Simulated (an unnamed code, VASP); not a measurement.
Mo4As6Se4S4 at 2 levels of theory: results, times and hardware

The system is an interface cell of composition Mo4As6Se4S4. A run at the r²SCAN level (18 atoms, 6×6×1 k mesh) finished in 2.0 h in VASP, with 1 MPI rank on an Intel Xeon.

Cell: 18 atoms, edges of 6.239, 6.239 and 22.800 Å, angles of 90°, 90° and 120°. Single point with forces, computed with the unnamed code. Settings: plane waves to 420 eV with fully relativistic PAW; a 6×6×1 k mesh; noncollinear spin; PBEsol+SOC. Result: gap 1.12 eV, largest force 0.061 eV/Å.

Another structure of this composition: 18 atoms, edges of 6.345, 6.345 and 23.000 Å, angles of 90°, 90° and 120°. Single point with forces and stress, run with VASP 6.6.1. Settings: plane waves to 440 eV with PAW (As, Mo_sv, S, Se); a 6×6×1 k mesh; no spin polarisation. r²SCAN took 2.0 h with 1 MPI rank on an Intel Xeon. Result: gap 1.50 eV, largest force 0.072 eV/Å.

The time of r²SCAN includes a first step with PBE, which took 45 min.

Each step of the r²SCAN run was launched with:
    mpirun -np 1 vasp_std > vasp.out

Times are wall-clock times, each measured once on a shared host, where other jobs can slow it. The unnamed code was a development build of December 2026. Gaps lie between the cell's highest filled and lowest empty level on the k mesh. The results hold for the settings shown, and need not be converged.
